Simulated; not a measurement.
# How long does HSE06 take for Mg3Cd13O16?

The system is a periodic cell of composition Mg3Cd13O16. A run at the HSE06 level (128 atoms, 1×1×1 k mesh) took 80 s, on one NVIDIA GB200 GPU and 8 threads of an Arm Neoverse V2.

Cell: 128 atoms, space group P1, edges of 13.060 Å, angles of 60°, 12.31 Å³ per atom. Single point with forces, populations and analysis of states, run with an electronic-structure code. Settings: plane waves to 420 eV with PAW; a 1×1×1 k mesh; no spin polarisation. HSE06 took 80 s on one NVIDIA GB200 GPU and 8 threads of an Arm Neoverse V2. Result: gap 1.27 eV, largest force 0.114 eV/Å.

Starting cell: 128 atoms, space group P1, edges of 13.011 Å, angles of 60°, 12.17 Å³ per atom. Relaxation of the atoms and part of the cell, computed with an electronic-structure code. Further output: populations. Settings: plane waves to 420 eV with PAW; a 1×1×1 shifted k mesh; no spin polarisation. PBEsol took 8.7 s on one NVIDIA GB200 GPU and 8 threads of an Arm Neoverse V2. Result: relaxed volume 12.31 Å³/atom, gap 1.28 eV.

The HSE06 run was launched with `dft run in.yaml --threads 8 --pin off --max-ram 118750MiB --runs-dir r --events-out ev --progress --plain --backend cuda --devices 0, --max-vram 170GiB`.

Each time is the wall time of a single run on a host shared with other jobs, which makes it rough. Other jobs may have used the GPU too. The times of the program are those of a development build of December 2026. Gaps are read on the k mesh, which can miss the band edges. The results hold for the settings shown, and need not be converged.
